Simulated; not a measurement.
# The cost of calculations on Si2NH3

Si2NH3 has 6 atoms, and is taken here as neutral and with spin multiplicity 1. A run at the CCSD(T)/def2-TZVPP level (157 basis functions) finished in 35 s, on 1 thread of an AMD EPYC (Zen 3). Every run below took under a minute.

Neighbour distances: Si–N 1.77 Å, Si–H 1.54 Å, N–H 1.02 Å. Single points, run with an electronic-structure code. Each run used 1 thread of an AMD EPYC (Zen 3).

| Method | Basis | Energy (hartree) | Correlation energy (hartree) | HOMO–LUMO gap (eV) | Dipole (D) | Wall time | Notes |
| --- | --- | --- | --- | --- | --- | --- | --- |
| PBE0 | def2-TZVPD (150 functions) | −635.21593 | – | 4.11 | 1.64 | 11 s | also forces |
| CCSD(T) | def2-TZVPP (157 functions) | −634.53189 | −0.47395 | – | – | 35 s | 11 frozen orbitals |

No cost ratio is given, since the runs differ in settings.

The CCSD(T)/def2-TZVPP run was launched with `dft run input.yaml --threads 1 --pin off --max-ram 2610MiB --events-out events.jsonl --progress --plain --runs-dir runs`.

Each time is the wall time of a single run on a host shared with other jobs, which makes it rough. The program was a development build of December 2026, and later builds may differ in speed. Unless noted, its times include a search for a lower state from other starts. The results hold for the settings shown, and need not be converged.
